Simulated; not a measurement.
# C2H2FGaO2: results and run times by method

C2H2FGaO2 has 8 atoms, and is taken here as neutral and with spin multiplicity 1. A run at the CCSD(T)/def2-TZVPP level (231 basis functions) took 2.8 min, on 4 threads of an Arm Neoverse V2.

Neighbour distances include: Ga–F 1.72 Å, Ga–O 1.96 Å, Ga–C 1.86 to 2.24 Å, C–O 1.32 Å. Single points, run with an electronic-structure code. Each one ran with 4 threads of an Arm Neoverse V2.

| Method | Basis | Energy (hartree) | Correlation energy (hartree) | HOMO–LUMO gap (eV) | Dipole (D) | Wall time | Notes |
| --- | --- | --- | --- | --- | --- | --- | --- |
| LDA | def2-TZVPP (231 functions) | −2247.31954 | – | 3.08 | – | 1.1 s |  |
| revPBE-D4 | def2-TZVPP (231 functions) | −2252.50833 | – | 3.18 | – | 1.8 s |  |
| B97M-V | def2-TZVPP (231 functions) | −2252.28224 | – | 3.49 | – | 7.5 s |  |
| r²SCAN-D4 | def2-TZVPP (231 functions) | −2252.56923 | – | 3.66 | 0.90 | 4.1 s | also forces |
| CAM-B3LYP-D4 | def2-TZVPP (231 functions) | −2252.74367 | – | 7.52 | – | 3.1 s |  |
| HSE06-D4 | def2-TZVPP (231 functions) | −2252.12435 | – | 4.48 | – | 3.1 s |  |
| PBE0-D4 | def2-TZVPP (231 functions) | −2252.13929 | – | 5.26 | – | 3.3 s |  |
| B2PLYP | def2-TZVPP (231 functions) | −2252.15562 | – | – | – | 5.0 s | 14 frozen orbitals |
| MP2 | def2-QZVPP (434 functions) | −2251.10865 | −1.57496 | – | – | 17 s | 14 frozen orbitals |
| RPA@PBE | def2-TZVPP (231 functions) | −2251.25885 | −1.87573 | – | – | 4.7 s | 14 frozen orbitals |
| CCSD(T) | def2-TZVPP (231 functions) | −2250.77278 | −1.29380 | – | – | 2.8 min | 14 frozen orbitals |

With matching settings and hardware, B2PLYP/def2-TZVPP took about 4.7 times as long as LDA/def2-TZVPP, RPA@PBE/def2-TZVPP about 4.4 times and CCSD(T)/def2-TZVPP about 160 times. No ratio to LDA/def2-TZVPP is drawn for r²SCAN-D4/def2-TZVPP or MP2/def2-QZVPP, since the runs differ in settings.

The CCSD(T)/def2-TZVPP run was launched with `dft run in.yaml --threads 4 --pin off --events-out ev --progress --plain --max-ram 10444MiB`.

Times are wall-clock times, each measured once on a shared host, where other jobs can slow it. The times of the program are those of a development build of December 2026. Unless noted, its times include a search for a lower state from other starts. The results hold for the settings shown, and need not be converged.
